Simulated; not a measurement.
# What HF and r²SCAN cost for C4H4Zn

C4H4Zn (SMILES C=C=C=[CH][ZnH]) has 9 atoms, and is taken here as neutral and with spin multiplicity 1. A run at the r²SCAN-D4/def2-SVP level (107 basis functions) finished in 3.9 s, on 2 threads of an Intel Xeon at 2.5 GHz (Skylake/Cascade Lake).

Neighbour distances: Zn–C 1.98 Å, C–C 1.27 to 1.31 Å, Zn–H 1.52 Å, C–H 1.08 Å. Single points, run with an electronic-structure code. Hardware for each run: 2 threads of an Intel Xeon at 2.5 GHz (Skylake/Cascade Lake).
- r²SCAN-D4 (def2-SVP, 107 functions; no search from other starts): 3.9 s; energy −1933.62489 hartree, HOMO–LUMO gap 3.47 eV
- HF (STO-3G, 42 functions): 5.1 s; energy −1908.98078 hartree

No cost ratio is given, since the runs differ in settings.

The r²SCAN-D4/def2-SVP run was launched with `dft run input.yaml --threads 2 --pin off --max-ram 4350MiB --events-out events.jsonl --progress --plain --runs-dir runs`.

Times are wall-clock times, each measured once on a shared host, where other jobs can slow it. The program was a development build of December 2026, and later builds may differ in speed. Unless noted, its times include a search for a lower state from other starts. The results hold for the settings shown, and need not be converged.
